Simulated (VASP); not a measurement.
# How long does r²SCAN take for Be2Hf?

The system is a crystal of composition Be2Hf. A relaxation of cell and atoms at the r²SCAN level (3 atoms, 12×12×13 k mesh) took 9.6 min in VASP, with 1 MPI rank on an Intel Xeon Platinum 8259CL (Cascade Lake). Every run below took under ten minutes.

Starting cell: 3 atoms, space group P6/mmm, edges of 3.780, 3.780 and 3.170 Å, angles of 90°, 90° and 120°, 13.07 Å³ per atom. Relaxations of cell and atoms, run with VASP 6.6.1. Settings: plane waves to 600 eV with PAW (Be, Hf_pv); no spin polarisation.
- PBE (10×10×10 mesh): 46 s with 1 MPI rank on an Intel Xeon Platinum 8559C (Emerald Rapids); relaxed volume 13.12 Å³/atom, no gap
- PBEsol (12×12×14 mesh): 68 s with 1 MPI rank on an Intel Xeon 6975P-C (Granite Rapids); relaxed volume 12.84 Å³/atom, no gap
- r²SCAN (12×12×13 mesh): 9.6 min with 1 MPI rank on an Intel Xeon Platinum 8259CL (Cascade Lake); relaxed volume 13.04 Å³/atom, no gap

No ratio to PBE is drawn for r²SCAN, since the runs differ in hardware and settings. The time of r²SCAN includes a first step with PBE, which took 58 s.

Each step of the r²SCAN run was launched with `mpirun -np 1 vasp_std > vasp.out`.

Times are wall-clock times, each measured once on a host shared with other jobs, which makes it rough. The results hold for the settings shown, and need not be converged.
